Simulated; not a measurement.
# The cost of calculations on Si2H3Cl2F

Si2H3Cl2F has 8 atoms, and is taken here as neutral and with spin multiplicity 1. A run at the CCSD(T)/def2-TZVPP level (241 basis functions) took 2.7 s, on one NVIDIA H100 GPU and 4 threads of an AMD EPYC 7R13 (Zen 3).

Neighbour distances: Si–Cl 2.04 Å, Si–Si 2.33 Å, Si–F 1.59 Å, Si–H 1.48 Å. The geometry need not be a minimum. Single points, computed with an electronic-structure code.

| Method | Basis | Energy (hartree) | Correlation energy (hartree) | HOMO–LUMO gap (eV) | Wall time | Hardware | Notes |
| --- | --- | --- | --- | --- | --- | --- | --- |
| LDA | def2-TZVPP (241 functions) | −1595.35490 | – | – | 0.91 s | 4 threads, AMD EPYC 7R13 (Zen 3) |  |
| PBE-D4 | def2-TZVPP (241 functions) | −1600.53092 | – | – | 1.4 s | 4 threads, AMD EPYC 7R13 (Zen 3) |  |
| B97M-V | def2-TZVPP (241 functions) | −1600.87730 | – | – | 5.5 s | 4 threads, AMD EPYC 7R13 (Zen 3) |  |
| r²SCAN-D4 | def2-TZVPP (241 functions) | −1601.14762 | – | – | 3.0 s | 4 threads, AMD EPYC 7R13 (Zen 3) |  |
| B3LYP-D4 | def2-TZVPP (241 functions) | −1601.38202 | – | – | 2.2 s | 4 threads, AMD EPYC 7R13 (Zen 3) |  |
| PBE0-D4 | def2-TZVPP (241 functions) | −1600.66276 | – | 8.19 | 2.7 s | 4 threads, AMD EPYC 7R13 (Zen 3) |  |
| ωB97M-V | def2-TZVPP (241 functions) | −1601.18477 | – | – | 6.0 s | 4 threads, AMD EPYC 7R13 (Zen 3) |  |
| B2PLYP | def2-TZVPP (241 functions) | −1600.74365 | – | – | 3.6 s | 4 threads, AMD EPYC 7R13 (Zen 3) | 21 frozen orbitals |
| MP2 | def2-QZVPP (427 functions) | −1599.31723 | −0.94767 | – | 1.8 s | 1 × NVIDIA H100 + 4 threads, AMD EPYC 7R13 (Zen 3) | 21 frozen orbitals |
| RPA@PBE | def2-TZVPP (241 functions) | −1599.68471 | −1.43514 | – | 3.4 s | 4 threads, AMD EPYC 7R13 (Zen 3) | 21 frozen orbitals |
| CCSD(T) | def2-TZVPP (241 functions) | −1599.27772 | −0.95665 | – | 2.7 s | 1 × NVIDIA H100 + 4 threads, AMD EPYC 7R13 (Zen 3) | 21 frozen orbitals |

With matching settings and hardware, ωB97M-V/def2-TZVPP took about 4.4 times as long as PBE-D4/def2-TZVPP, B2PLYP/def2-TZVPP about 2.6 times and RPA@PBE/def2-TZVPP about 2.5 times. No ratio to PBE-D4/def2-TZVPP is drawn for MP2/def2-QZVPP or CCSD(T)/def2-TZVPP, since the runs differ in hardware or settings.

Neighbour distances at the start: Si–Cl 2.04 to 2.05 Å, Si–Si 2.34 Å, Si–F 1.61 Å, Si–H 1.48 to 1.49 Å. Geometry optimisation, run with an electronic-structure code. Settings: def2-TZVP (197 functions). PBE0-D4 took 23 s on one NVIDIA H100 GPU and 4 threads of an AMD EPYC 7R13 (Zen 3). Result: energy −1600.66206 hartree, dipole 1.73 D.

The CCSD(T)/def2-TZVPP run was launched with `dft run in.yaml --threads 4 --pin off --events-out ev --progress --plain --max-ram 46080MiB --backend cuda --devices 0, --max-vram 37GiB`.

Each time is the wall time of a single run on a shared host, where other jobs can slow it. Other jobs may have used the GPU too. The times of the program are those of a development build of December 2026. Unless noted, its times include a search for a lower state from other starts. Results belong to these settings; their convergence is not shown here.
